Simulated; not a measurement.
# GeSiNH7S: results and run times by method

GeSiNH7S (SMILES N[SiH2][GeH2][SH]) has 11 atoms, and is taken here as neutral and with spin multiplicity 1. A run at the CCSD(T)/def2-TZVPP level (261 basis functions) needed 46 s, on 4 threads of an Intel Xeon 6975P-C (Granite Rapids).

Neighbour distances include: Ge–S 2.24 Å, Ge–Si 2.38 Å, Si–N 1.72 Å, Ge–H 1.54 Å. Single points, computed with an electronic-structure code. Each run used 4 threads of an Intel Xeon 6975P-C (Granite Rapids).

| Method | Basis | Energy (hartree) | Correlation energy (hartree) | HOMO–LUMO gap (eV) | Dipole (D) | Wall time | Notes |
| --- | --- | --- | --- | --- | --- | --- | --- |
| BLYP-D4 | def2-TZVPP (261 functions) | −2823.78634 | – | 4.33 | – | 1.2 s |  |
| revPBE-D4 | def2-TZVPP (261 functions) | −2823.46026 | – | 4.42 | – | 1.2 s |  |
| B97M-V | def2-TZVPP (261 functions) | −2823.17876 | – | 4.90 | – | 4.4 s |  |
| r²SCAN-D4 | def2-TZVPP (261 functions) | −2823.65695 | – | 4.91 | 2.97 | 2.6 s | also forces |
| CAM-B3LYP-D4 | def2-TZVPP (261 functions) | −2823.86749 | – | 8.60 | – | 2.5 s |  |
| HSE06-D4 | def2-TZVPP (261 functions) | −2823.15030 | – | 5.58 | – | 2.2 s |  |
| PBE0-D4 | def2-TZVPP (261 functions) | −2823.16768 | – | 6.35 | – | 2.1 s |  |
| PBE-QIDH | def2-TZVPP (261 functions) | −2822.65590 | – | – | – | 3.4 s | 20 frozen orbitals |
| MP2 | def2-QZVPP (496 functions) | −2821.60993 | −1.08461 | – | – | 15 s | 20 frozen orbitals |
| RPA@PBE | def2-TZVPP (261 functions) | −2821.70943 | −1.31807 | – | – | 3.2 s | 20 frozen orbitals |
| CCSD(T) | def2-TZVPP (261 functions) | −2821.32351 | −0.86358 | – | – | 46 s | 20 frozen orbitals |

With matching settings and hardware, PBE-QIDH/def2-TZVPP took about 2.8 times as long as BLYP-D4/def2-TZVPP, RPA@PBE/def2-TZVPP about 2.7 times and CCSD(T)/def2-TZVPP about 38 times. No ratio to BLYP-D4/def2-TZVPP is drawn for r²SCAN-D4/def2-TZVPP or MP2/def2-QZVPP, since the runs differ in settings.

The CCSD(T)/def2-TZVPP run was launched with `dft run in.yaml --threads 4 --pin off --events-out ev --progress --plain --max-ram 10444MiB`.

Times are wall-clock times, each measured once on a shared host, where other jobs can slow it. The program was a development build of December 2026, and later builds may differ in speed. Unless noted, its times include a search for a lower state from other starts. Results belong to these settings; their convergence is not shown here.
